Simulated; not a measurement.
# ZnBH3O: results and run times by method

ZnBH3O has 6 atoms, and is taken here as neutral and with spin multiplicity 1. A run at the CCSD(T)/def2-TZVPP level (168 basis functions) took 71 s, on 2 threads of an Intel Xeon Platinum 8259CL (Cascade Lake). Every run below took under five minutes.

Neighbour distances: Zn–O 1.68 Å, Zn–B 2.17 Å, Zn–H 1.73 Å, B–H 1.19 to 1.28 Å. Single points, run with an electronic-structure code. Settings: def2-TZVPP (168 functions). Each run used 2 threads of an Intel Xeon Platinum 8259CL (Cascade Lake).

| Method | Energy (hartree) | Correlation energy (hartree) | HOMO–LUMO gap (eV) | Wall time | Notes |
| --- | --- | --- | --- | --- | --- |
| PBE-D4 | −1880.80180 | – | – | 2.9 s |  |
| r²SCAN-D4 | −1881.11456 | – | – | 4.4 s |  |
| B3LYP-D4 | −1881.24207 | – | – | 2.7 s |  |
| PBE0-D4 | −1880.80125 | – | 2.86 | 2.7 s |  |
| ωB97M-V | −1881.02116 | – | – | 8.0 s |  |
| CCSD(T) | −1879.85584 | −0.91198 | – | 71 s | 11 frozen orbitals |

At the same numerical settings on the same kind of machine, r²SCAN-D4 took about 1.5 times as long as PBE-D4, ωB97M-V about 2.8 times and CCSD(T) about 24 times. The T1 diagnostic reaches 0.047, so coupled cluster is less dependable here than usual.

The CCSD(T) run was launched with `dft run in.yaml --threads 2 --pin off --events-out ev --progress --plain --max-ram 4352MiB`.

Each time is the wall time of a single run on a host shared with other jobs, which makes it rough. The program was a development build of December 2026, and later builds may differ in speed. Unless noted, its times include a search for a lower state from other starts. The results hold for the settings shown, and need not be converged.
